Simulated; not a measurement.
# C4H5BrN2Si: results and run times by method

C4H5BrN2Si (SMILES [SiH3]c1ccnc(Br)n1) has 13 atoms, and is taken here as neutral and with spin multiplicity 1. A run at the CCSD(T)/def2-SVP level (159 basis functions) took 3.0 min, on 2 threads of an Intel Xeon at 2.5 GHz (Skylake/Cascade Lake).

Neighbour distances include: C–Br 1.90 Å, Si–C 1.90 Å, C–N 1.32 to 1.35 Å, C–C 1.40 Å. Single points, run with an electronic-structure code. Each one ran with 2 threads of an Intel Xeon at 2.5 GHz (Skylake/Cascade Lake).

| Method | Basis | Energy (hartree) | Correlation energy (hartree) | Wall time | Notes |
| --- | --- | --- | --- | --- | --- |
| MP2 | def2-TZVPP (346 functions) | −3126.12758 | −1.40970 | 78 s | 20 frozen orbitals |
| CCSD(T) | def2-SVP (159 functions) | −3125.24998 | −1.24687 | 3.0 min | 20 frozen orbitals |

No cost ratio is given, since the runs differ in settings.

Another geometry was used too. Neighbour distances include: C–Br 1.89 Å, Si–C 1.90 Å, C–N 1.31 to 1.33 Å, C–C 1.39 Å. Single point, computed with an electronic-structure code. Settings: def2-SVP (159 functions); no search from other starts. r²SCAN-D4 took 8.7 s on 2 threads of an Intel Xeon at 2.5 GHz (Skylake/Cascade Lake). Result: energy −3127.78730 hartree, HOMO–LUMO gap 3.62 eV.

The CCSD(T)/def2-SVP run was launched with `dft run input.yaml --threads 2 --pin off --max-ram 5220MiB --events-out events.jsonl --progress --plain --runs-dir runs`.

Each time is the wall time of a single run on a host shared with other jobs, which makes it rough. The times of the program are those of a development build of December 2026. Unless noted, its times include a search for a lower state from other starts. The results hold for the settings shown, and need not be converged.
